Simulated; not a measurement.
C4H7FSi: results and run times by method

C4H7FSi (SMILES C#CC(C)(F)[SiH3]) has 13 atoms, and is taken here as neutral and with spin multiplicity 1. A run at the CCSD(T)/def2-TZVPP level (295 basis functions) needed 15 min, on 4 threads of an Arm Neoverse V1.

Neighbour distances include: Si–C 1.92 Å, C–F 1.41 Å, C–C 1.20 to 1.52 Å, Si–H 1.48 to 1.49 Å. Single points, computed with an electronic-structure code. Hardware for each run: 4 threads of an Arm Neoverse V1.

Method      Basis                       Energy (hartree)  Correlation energy (hartree)  HOMO–LUMO gap (eV)  Dipole (D)  Wall time  Notes
BLYP-D4     def2-TZVPP (295 functions)  −545.93650        –                             5.43                –           3.0 s
revPBE-D4   def2-TZVPP (295 functions)  −545.88782        –                             5.44                –           2.7 s
B97M-V      def2-TZVPP (295 functions)  −545.89206        –                             5.99                –           13 s
r²SCAN-D4   def2-TZVPP (295 functions)  −545.83438        –                             5.91                1.70        6.5 s      also forces
HSE06-D4    def2-TZVPP (295 functions)  −545.57088        –                             6.86                –           4.5 s
PBE0-D4     def2-TZVPP (295 functions)  −545.59160        –                             7.64                –           4.1 s
r²SCAN0-D4  def2-TZVPP (295 functions)  −545.79992        –                             7.96                –           7.0 s
B2PLYP      def2-TZVPP (295 functions)  −545.68212        –                             –                   –           8.5 s      10 frozen orbitals
MP2         def2-QZVPP (565 functions)  −545.06161        −1.09179                      –                   –           36 s       10 frozen orbitals
RPA@PBE     def2-TZVPP (295 functions)  −545.54998        −1.66949                      –                   –           7.5 s      10 frozen orbitals
CCSD(T)     def2-TZVPP (295 functions)  −545.05674        −1.10683                      –                   –           15 min     10 frozen orbitals

With matching settings and hardware, B2PLYP/def2-TZVPP took about 2.9 times as long as BLYP-D4/def2-TZVPP, RPA@PBE/def2-TZVPP about 2.5 times and CCSD(T)/def2-TZVPP about 300 times. No ratio to BLYP-D4/def2-TZVPP is drawn for r²SCAN-D4/def2-TZVPP or MP2/def2-QZVPP, since the runs differ in settings.

The CCSD(T)/def2-TZVPP run was launched with:
    dft run in.yaml --threads 4 --pin off --events-out ev --progress --plain --max-ram 10444MiB

Times are wall-clock times, each measured once on a host shared with other jobs, which makes it rough. The times of the program are those of a development build of December 2026. Unless noted, its times include a search for a lower state from other starts. Results belong to these settings; their convergence is not shown here.
